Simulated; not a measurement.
# C5H7FS2: results and run times by method

C5H7FS2 (SMILES CC#CC(F)SSC) has 15 atoms, and is taken here as neutral and with spin multiplicity 1. A run at the r²SCAN-D4/def2-SVP level (155 basis functions) took 2.2 s, on 4 threads of an Arm Neoverse V1. Every run below took under ten seconds.

Neighbour distances include: S–S 2.02 Å, C–S 1.83 to 1.87 Å, C–F 1.37 Å, C–C 1.20 to 1.44 Å. Single points, run with an electronic-structure code. Hardware for each run: 4 threads of an Arm Neoverse V1.

| Method | Basis | Energy (hartree) | Wall time | Notes |
| --- | --- | --- | --- | --- |
| r²SCAN-D4 | def2-SVP (155 functions) | −1090.21532 | 2.2 s | no search from other starts |
| HF | STO-3G (55 functions) | −1075.41785 | 0.24 s |  |

No ratio is drawn from the two times, since the runs differ in settings.

The r²SCAN-D4/def2-SVP run was launched with `dft run input.yaml --threads 4 --pin off --max-ram 7830MiB --events-out events.jsonl --progress --plain --runs-dir runs`.

Times are wall-clock times, each measured once on a shared host, where other jobs can slow it. The program was a development build of December 2026, and later builds may differ in speed. Unless noted, its times include a search for a lower state from other starts. The results hold for the settings shown, and need not be converged.
